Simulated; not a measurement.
# What PBEsol and HSE06 cost for B32P31F

The system is a supercell of composition B32P31F with a charge of −1 per cell. A run at the HSE06 level (64 atoms, 1×1×1 shifted k mesh) took 8.9 min, on 7 threads of an Arm Neoverse V2.

Starting cell: 64 atoms, edges of 9.040 Å, angles of 90°, 11.54 Å³ per atom. Relaxation of the atoms, run with an electronic-structure code. Further output: populations. Settings: plane waves to 420 eV with PAW; a 1×1×1 shifted k mesh; spin-polarised; symmetry off. PBEsol took 2.1 min on 7 threads of an Arm Neoverse V2. Result: gap 0.51 eV, net moment 1.00 μB.

Cell: 64 atoms, edges of 9.040 Å, angles of 90°, 11.54 Å³ per atom. Its atoms' positions may differ from those above. Single point with forces, populations and analysis of states, computed with an electronic-structure code. Settings: plane waves to 420 eV with PAW; a 1×1×1 shifted k mesh; spin-polarised; symmetry off. HSE06 took 8.9 min on 7 threads of an Arm Neoverse V2. Result: gap 1.34 eV, largest force 0.842 eV/Å, net moment 1.00 μB.

The forces show that the atoms are well away from equilibrium.

The HSE06 run was launched with `dft run in.yaml --threads 7 --pin off --max-ram 13300MiB --runs-dir r --events-out ev --progress --plain`.

Each time is the wall time of a single run on a shared host, where other jobs can slow it. The program was a development build of December 2026, and later builds may differ in speed. With spin, its times can include a search for a lower state. Gaps lie between the cell's highest filled and lowest empty level on the k mesh. Some runs may not have reached the lowest state. Results belong to these settings; their convergence is not shown here.
